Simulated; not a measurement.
# What PBE and PBE0 cost for C40H26N8

C40H26N8 has 74 atoms, and is taken here with a charge of +1 and with spin multiplicity 2. A run at the PBE0-D4/def2-SVP level (802 basis functions) needed 20 s, on one NVIDIA H100 GPU and 4 threads of an AMD EPYC 7R13 (Zen 3). Every run below took under a minute.

Neighbour distances: C–N 1.33 to 1.35 Å, C–C 1.39 to 1.48 Å, C–H 1.10 to 1.11 Å. Single points, computed with an electronic-structure code. Settings: def2-SVP (802 functions); unrestricted; no search from other starts; density fitting. Each run used one NVIDIA H100 GPU and 4 threads of an AMD EPYC 7R13 (Zen 3).

| Method | Energy (hartree) | Wall time | Notes |
| --- | --- | --- | --- |
| PBE-D4 | −1974.01492 | 20 s | started from an earlier run |
| PBE0-D4 | −1974.09706 | 20 s |  |

No cost ratio is given, since the runs differ in settings.

The PBE0-D4 run was launched with `dft run in.yaml --threads 4 --pin off --events-out ev --progress --plain --max-ram 66560MiB --backend cuda --devices 0, --max-vram 37GiB`.

Times are wall-clock times, each measured once on a host shared with other jobs, which makes it rough. Other jobs may have used the GPU too. The program was a development build of December 2026, and later builds may differ in speed. Results belong to these settings; their convergence is not shown here.
